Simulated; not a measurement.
# How long does CCSD(T) take for MgAlBH4O?

MgAlBH4O has 8 atoms, and is taken here as neutral and with spin multiplicity 1. A run at the CCSD(T)/def2-TZVPP level (192 basis functions) needed 22 s, on 2 threads of an AMD EPYC 9R45 (Zen 5). Every run below took under a minute.

Neighbour distances include: Mg–Al 2.71 Å, Mg–O 1.80 Å, B–O 1.32 Å, Al–H 1.60 Å. Single points, run with an electronic-structure code. Settings: def2-TZVPP (192 functions). Each run used 2 threads of an AMD EPYC 9R45 (Zen 5).

| Method | Energy (hartree) | Correlation energy (hartree) | HOMO–LUMO gap (eV) | Wall time | Notes |
| --- | --- | --- | --- | --- | --- |
| PBE-D4 | −544.69390 | – | – | 0.80 s |  |
| r²SCAN-D4 | −544.97217 | – | – | 1.4 s |  |
| B3LYP-D4 | −545.15124 | – | – | 1.1 s |  |
| PBE0-D4 | −544.74521 | – | 4.35 | 1.1 s |  |
| ωB97M-V | −545.01122 | – | – | 3.5 s |  |
| CCSD(T) | −544.19050 | −0.67148 | – | 22 s | 8 frozen orbitals |

At the same numerical settings on the same kind of machine, ωB97M-V took about 2.4 times as long as r²SCAN-D4, and CCSD(T) about 15 times.

The CCSD(T) run was launched with `dft run in.yaml --threads 2 --pin off --events-out ev --progress --plain --max-ram 4352MiB`.

Times are wall-clock times, each measured once on a host shared with other jobs, which makes it rough. The times of the program are those of a development build of December 2026. Unless noted, its times include a search for a lower state from other starts. Results belong to these settings; their convergence is not shown here.
